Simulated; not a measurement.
# C2H6BeSe: results and run times by method

C2H6BeSe has 10 atoms, and is taken here as neutral and with spin multiplicity 3, which need not be its ground state. A run at the CCSD(T)/6-31G level (66 basis functions) finished in 6.5 s, on 4 threads of an AMD EPYC 7R43 (Zen 3). Every run below took under ten seconds.

Neighbour distances: C–Se 1.98 Å, Be–Se 2.04 Å, Be–C 1.68 Å, C–H 1.10 to 1.11 Å. Single points, run with an electronic-structure code. Settings: unrestricted; no search from other starts. Each one ran with 4 threads of an AMD EPYC 7R43 (Zen 3).
- PBE-D4 (def2-TZVP, 165 functions; started from an earlier run): 3.4 s; energy −2495.53852 hartree
- r²SCAN-D4 (def2-TZVP, 165 functions; started from an earlier run): 6.5 s; energy −2495.97023 hartree
- PBE0-D4 (def2-TZVP, 165 functions): 5.5 s; energy −2495.63421 hartree
- CCSD(T) (6-31G, 66 functions; 17 frozen orbitals): 6.5 s; energy −2493.50072 hartree, correlation energy −0.30292 hartree

No ratio to PBE-D4/def2-TZVP is drawn for r²SCAN-D4/def2-TZVP, PBE0-D4/def2-TZVP or CCSD(T)/6-31G, because of different settings or a start from an earlier run.

The CCSD(T)/6-31G run was launched with `dft run in.yaml --threads 4 --pin off --events-out ev --progress --plain --max-ram 3916MiB`.

Times are wall-clock times, each measured once on a shared host, where other jobs can slow it. The program was a development build of December 2026, and later builds may differ in speed. Results belong to these settings; their convergence is not shown here.
